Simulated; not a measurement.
# CH3B: results and run times by method

CH3B has 5 atoms, and is taken here as neutral and with spin multiplicity 5, which need not be its ground state. A run at the CCSD(T)/def2-QZVPP level (204 basis functions) finished in 2.4 min, on 4 threads of an Arm Neoverse V2.

Neighbour distances: B–C 1.50 Å, C–H 1.08 Å, B–H 1.20 Å. Single points, run with an electronic-structure code.

| Method | Basis | Energy (hartree) | Correlation energy (hartree) | Wall time | Hardware | Notes |
| --- | --- | --- | --- | --- | --- | --- |
| BLYP | cc-pVDZ (43 functions) | −64.31467 | – | 1.7 s | 1 thread, Arm Neoverse V1 | unrestricted |
| PBE | cc-pVDZ (43 functions) | −64.25459 | – | 1.7 s | 1 thread, Arm Neoverse V1 | unrestricted |
| r²SCAN | cc-pVDZ (43 functions) | −64.32253 | – | 3.5 s | 1 thread, Arm Neoverse V1 | unrestricted |
| HF | cc-pVDZ (43 functions) | −63.94734 | – | 0.43 s | 1 thread, Arm Neoverse V1 | unrestricted |
| B3LYP | cc-pVDZ (43 functions) | −64.35861 | – | 1.3 s | 1 thread, Arm Neoverse V1 | unrestricted |
| PBE0 | cc-pVDZ (43 functions) | −64.27019 | – | 1.1 s | 1 thread, Arm Neoverse V1 | unrestricted |
| ωB97M-V | cc-pVDZ (43 functions) | −64.30080 | – | 5.5 s | 1 thread, Arm Neoverse V1 | unrestricted |
| B2PLYP | cc-pVDZ (43 functions) | −64.26634 | – | 1.5 s | 1 thread, Arm Neoverse V1 | 2 frozen orbitals; unrestricted |
| MP2 | cc-pVDZ (43 functions) | −64.10321 | −0.15587 | 1.5 s | 1 thread, Arm Neoverse V1 | 2 frozen orbitals; unrestricted; also forces |
| RPA@PBE | cc-pVDZ (43 functions) | −64.26843 | −0.33948 | 2.2 s | 1 thread, Arm Neoverse V1 | 2 frozen orbitals; unrestricted |
| SC-NEVPT2(4,10) | 6-31G (24 functions) | −64.00258 | – | 4.3 s | 1 thread, Arm Neoverse V1 | frozen core; restricted open-shell |
| CCSD(T) | cc-pVDZ (43 functions) | −64.14491 | −0.19756 | 2.4 s | 1 thread, Arm Neoverse V1 | 2 frozen orbitals; unrestricted |
| CCSD(T) | def2-TZVPP (104 functions) | −64.20807 | −0.23886 | 8.0 s | 1 × NVIDIA H100 + 2 threads, AMD EPYC 7R13 (Zen 3) | 2 frozen orbitals; unrestricted |
| CCSD(T) | def2-QZVPP (204 functions) | −64.22359 | −0.25072 | 2.4 min | 4 threads, Arm Neoverse V2 | 2 frozen orbitals; unrestricted |
| CCSDT(Q) | cc-pVDZ (43 functions) | −64.14614 | −0.19880 | 28 s | 1 thread, Arm Neoverse V1 | 2 frozen orbitals; unrestricted |

No ratio to PBE/cc-pVDZ is drawn for the higher levels, because of different hardware or settings or searches for a lower state. CCSDT(Q)/cc-pVDZ lies 1.23 millihartree below CCSD(T)/cc-pVDZ. The T1 diagnostic reaches 0.058, so coupled cluster is less dependable here than usual. A busy host probably lengthened the run of CCSD(T)/def2-TZVPP.

The CCSD(T)/def2-QZVPP run was launched with `dft run in.yaml --threads 4 --pin off --events-out ev --progress --plain --max-ram 9574MiB`.

Times are wall-clock times, each measured once on a shared host, where other jobs can slow it. Other jobs may have used the GPU too. The program was a development build of December 2026, and later builds may differ in speed. Unless noted, its times include a search for a lower state from other starts. The results hold for the settings shown, and need not be converged.
